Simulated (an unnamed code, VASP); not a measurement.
# What r²SCAN cost for K3ScBr6

The system is a crystal of composition K3ScBr6. A relaxation of cell and atoms at the r²SCAN+rVV10 level (10 atoms, 4×4×4 k mesh) needed 81 s in the unnamed code, on 4 threads of an Arm Neoverse V1.

Starting cell: 10 atoms, space group I4/mmm, edges of 8.292 Å, angles of 117.7°, 117.7° and 94°, 41.60 Å³ per atom. Relaxation of cell and atoms, run with the unnamed code. Settings: plane waves to 500 eV with PAW; a 4×4×4 k mesh; no spin polarisation. r²SCAN+rVV10 took 81 s on 4 threads of an Arm Neoverse V1. Result: relaxed volume 41.76 Å³/atom, gap 3.66 eV.

The cell is the same as at the start above. Single point with forces and stress, run with VASP 6.6.1. Settings: plane waves to 500 eV with PAW (Br, K_sv, Sc_sv); a 4×4×4 k mesh; no spin polarisation; PBEsol. Result: gap 3.22 eV, pressure 0.0 GPa, largest force 0.016 eV/Å.

The r²SCAN+rVV10 run was launched with `dft run input.yaml --threads 4 --pin off --max-ram 4608MiB --backend cpu --events-out ev --progress --plain --runs-dir out`.

Each time is the wall time of a single run on a host shared with other jobs, which makes it rough. The times of the unnamed code are those of a development build of December 2026. Gaps are read on the k mesh, which can miss the band edges. The results hold for the settings shown, and need not be converged.
